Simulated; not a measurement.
NaVO2F2 at 2 levels of theory: results, times and hardware

The system is a crystal of composition NaVO2F2. A run at the r²SCAN+U level (12 atoms, 4×6×3 k mesh) took 17 s, on 4 threads of an Intel Xeon 6975P-C (Granite Rapids).

Cell: 12 atoms, space group P2_1, edges of 6.399, 3.590 and 7.220 Å, angles of 90°, 110.3° and 90°, 12.96 Å³ per atom. Single points with forces and stress, computed with an electronic-structure code.

Method        Basis                         k mesh  Gap (eV)  Pressure (GPa)  Largest force (eV/Å)  Wall time  Hardware                                        Notes
PBE-D3(BJ)+U  PAW, 420 eV                   4×6×4   2.35      0.4             0.565                 96 s       2 threads, Arm Neoverse V1                      U = 3.25 eV on V; spin-polarised; also populations
r²SCAN+U      PAW (an earlier set), 500 eV  4×6×3   2.44      −2.5            0.310                 17 s       4 threads, Intel Xeon 6975P-C (Granite Rapids)  U = 1 eV on V; no spin polarisation; also fields on a grid

No ratio is drawn from the two times, since the runs differ in hardware and settings.

The r²SCAN+U run was launched with:
    dft run input.yaml --threads 4 --pin off --max-ram 10240MiB --backend cpu --events-out ev --progress --plain --runs-dir out

Times are wall-clock times, each measured once on a shared host, where other jobs can slow it. The program was a development build of December 2026, and later builds may differ in speed. Gaps are read on the k mesh, which can miss the band edges. Some runs may not have reached the lowest state. Results belong to these settings; their convergence is not shown here.
